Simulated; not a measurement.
# SiPH3: results and run times by method

SiPH3 has 5 atoms, and is taken here as neutral and with spin multiplicity 3, which need not be its ground state. A run at the CCSDT(Q)/cc-pVDZ level (51 basis functions) finished in 38 s, on 1 thread of an Arm Neoverse V1. Every run below took under a minute.

Neighbour distances: Si–P 2.25 Å, Si–H 1.49 Å. Single points, computed with an electronic-structure code. Settings: unrestricted.

| Method | Basis | Energy (hartree) | Correlation energy (hartree) | Wall time | Hardware | Notes |
| --- | --- | --- | --- | --- | --- | --- |
| PBE | cc-pVDZ (51 functions) | −632.26058 | – | 1.4 s | 1 thread, Arm Neoverse V1 |  |
| r²SCAN | cc-pVDZ (51 functions) | −632.52407 | – | 3.7 s | 1 thread, Arm Neoverse V1 |  |
| HF | cc-pVDZ (51 functions) | −631.38976 | – | 0.54 s | 1 thread, Arm Neoverse V1 |  |
| B3LYP | cc-pVDZ (51 functions) | −632.61876 | – | 1.9 s | 1 thread, Arm Neoverse V1 |  |
| PBE0 | cc-pVDZ (51 functions) | −632.32628 | – | 2.0 s | 1 thread, Arm Neoverse V1 |  |
| ωB97M-V | cc-pVDZ (51 functions) | −632.52140 | – | 8.5 s | 1 thread, Arm Neoverse V1 |  |
| B2PLYP | cc-pVDZ (51 functions) | −632.31414 | – | 1.9 s | 1 thread, Arm Neoverse V1 | 10 frozen orbitals |
| MP2 | 6-31G (32 functions) | −631.36515 | −0.07950 | 0.54 s | 1 thread, Arm Neoverse V1 | 10 frozen orbitals; also forces |
| RPA@PBE | cc-pVDZ (51 functions) | −631.74006 | −0.37262 | 1.7 s | 1 thread, Arm Neoverse V1 | 10 frozen orbitals |
| CCSD(T) | cc-pVDZ (51 functions) | −631.61712 | −0.22736 | 2.5 s | 1 thread, Arm Neoverse V1 | 10 frozen orbitals |
| CCSD(T) | cc-pVTZ (110 functions) | −631.69783 | −0.28074 | 11 s | 1 × NVIDIA H100 + 2 threads, AMD EPYC 7R13 (Zen 3) | 10 frozen orbitals; also forces |
| CCSDT(Q) | cc-pVDZ (51 functions) | −631.61852 | −0.22876 | 38 s | 1 thread, Arm Neoverse V1 | 10 frozen orbitals |

No ratio to PBE/cc-pVDZ is drawn for the higher levels, because of different hardware or settings or searches for a lower state. CCSDT(Q)/cc-pVDZ lies 1.40 millihartree below CCSD(T)/cc-pVDZ.

The CCSDT(Q)/cc-pVDZ run was launched with `dft run in.yaml --threads 1 --pin off --events-out ev --progress --plain --max-ram 2393MiB`.

Times are wall-clock times, each measured once on a host shared with other jobs, which makes it rough. Other jobs may have used the GPU too. The program was a development build of December 2026, and later builds may differ in speed. Unless noted, its times include a search for a lower state from other starts. Results belong to these settings; their convergence is not shown here.
